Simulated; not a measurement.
# Timings for C2H2Cl: r²SCAN and PBE0

C2H2Cl (SMILES C=[C-]Cl) has 5 atoms, and is taken here with a charge of −1 and with spin multiplicity 3, which need not be its ground state. A run at the PBE0/def2-TZVPD level (138 basis functions) took 34 s, on 2 threads of an Intel Xeon at 2.5 GHz (Skylake/Cascade Lake). Every run below took under a minute.

Neighbour distances: C–Cl 1.94 Å, C–C 1.35 Å, C–H 1.10 Å. Single point, run with an electronic-structure code. Settings: def2-TZVPD (138 functions); unrestricted. PBE0 took 34 s on 2 threads of an Intel Xeon at 2.5 GHz (Skylake/Cascade Lake). Result: energy −537.23301 hartree.

Another geometry was used too. Neighbour distances: C–Cl 1.89 Å, C–C 1.33 Å, C–H 1.09 to 1.10 Å. Single point, run with an electronic-structure code. Settings: def2-SVPD (83 functions); unrestricted; no search from other starts. r²SCAN-D4 took 9.1 s on 2 threads of an Intel Xeon at 2.5 GHz (Skylake/Cascade Lake). Result: energy −537.16559 hartree.

The PBE0/def2-TZVPD run was launched with `dft run input.yaml --threads 2 --pin off --max-ram 4350MiB --events-out events.jsonl --progress --plain --runs-dir runs`.

Times are wall-clock times, each measured once on a host shared with other jobs, which makes it rough. The program was a development build of December 2026, and later builds may differ in speed. Unless noted, its times include a search for a lower state from other starts. Results belong to these settings; their convergence is not shown here.
